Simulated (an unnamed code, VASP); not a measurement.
# What r²SCAN cost for LaB2N3

The system is a crystal of composition LaB2N3. A relaxation of cell and atoms at the r²SCAN+rVV10 level (6 atoms, 6×6×8 k mesh) finished in 1.8 h in VASP, with 1 MPI rank on an AMD EPYC (Zen 5).

Starting cell: 6 atoms, space group Cmmm, edges of 6.712, 6.712 and 2.611 Å, angles of 90°, 90° and 147.7°, 10.46 Å³ per atom. Relaxation of cell and atoms, run with VASP 6.6.1. Settings: plane waves to 660 eV with PAW (B, La, N); a 6×6×8 k mesh; no spin polarisation. r²SCAN+rVV10 took 1.8 h with 1 MPI rank on an AMD EPYC (Zen 5). Result: relaxed volume 10.79 Å³/atom, no gap.

The time of r²SCAN+rVV10 includes a first relaxation with PBE, which took 18 min.

Starting cell: 6 atoms, space group P1, edges of 5.148, 5.111 and 3.728 Å, angles of 90.4°, 89.1° and 108.3°, 15.52 Å³ per atom. Relaxation of cell and atoms, computed with the unnamed code. Settings: plane waves to 420 eV with PAW; a 4×4×6 k mesh; no spin polarisation; PBEsol. Result: relaxed volume 17.93 Å³/atom, gap 2.53 eV.

Each step of the r²SCAN+rVV10 run was launched with `mpirun -np 1 vasp_std > vasp.out`.

Times are wall-clock times, each measured once on a shared host, where other jobs can slow it. The unnamed code was a development build of December 2026. Gaps are read on the k mesh, which can miss the band edges. Results belong to these settings; their convergence is not shown here.
